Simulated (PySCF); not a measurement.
Timings for C5H12OS: KT3, PBE0 and more

C5H12OS (SMILES CCC(C)S(C)=O) has 19 atoms, and is taken here as neutral and with spin multiplicity 1. An NMR calculation at the PBE0/pcSseg-1 level (186 basis functions) finished in 31 s in PySCF, on 1 thread of an Intel Xeon Platinum 8488C (Sapphire Rapids). Every run below took under a minute.

Neighbour distances: S–O 1.46 Å, C–S 1.85 to 1.88 Å, C–C 1.51 to 1.52 Å, C–H 1.08 to 1.09 Å. NMR calculations, computed with PySCF 2.14.0 (with in-house routines). Settings: density fitting.

Method  Basis                     Mean C shielding (ppm)  Mean H shielding (ppm)  HOMO–LUMO gap (eV)  Wall time  Hardware                                               Notes
KT3     6-311G** (206 functions)  159.8                   30.71                   5.15                50 s       1 thread, AMD EPYC 7B13 (Zen 3)
PBE0    pcSseg-1 (186 functions)  155.1                   30.18                   7.41                31 s       1 thread, Intel Xeon Platinum 8488C (Sapphire Rapids)  also field gradients
WP04    pcSseg-1 (186 functions)  141.3                   30.45                   6.56                36 s       1 thread, Intel Xeon Platinum 8488C (Sapphire Rapids)

No ratio to KT3/6-311G** is drawn for PBE0/pcSseg-1 or WP04/pcSseg-1, since the runs differ in hardware and settings.

Each time is the wall time of a single run on a shared host, where other jobs can slow it. The results hold for the settings shown, and need not be converged.
